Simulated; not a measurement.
# What HF and r²SCAN cost for CH3Si3

CH3Si3 (SMILES [Si-]#C[SiH]=[SiH2]) has 7 atoms, and is taken here with a charge of −1 and with spin multiplicity 1. A run at the r²SCAN-D4/def2-SVPD level (116 basis functions) took 3.9 s, on 2 threads of an Arm Neoverse N1.

Neighbour distances: Si–Si 2.24 Å, Si–C 1.73 to 1.77 Å, Si–H 1.54 to 1.56 Å. Single points, run with an electronic-structure code. Each run used 2 threads of an Arm Neoverse N1.
- r²SCAN-D4 (def2-SVPD, 116 functions; no search from other starts): 3.9 s; energy −907.89847 hartree, HOMO–LUMO gap 1.13 eV
- HF (STO-3G, 35 functions): 0.29 s; energy −895.54880 hartree

No cost ratio is given, since the runs differ in settings.

The r²SCAN-D4/def2-SVPD run was launched with `dft run input.yaml --threads 2 --pin off --max-ram 4350MiB --events-out events.jsonl --progress --plain --runs-dir runs`.

Each time is the wall time of a single run on a host shared with other jobs, which makes it rough. The program was a development build of December 2026, and later builds may differ in speed. Unless noted, its times include a search for a lower state from other starts. The results hold for the settings shown, and need not be converged.
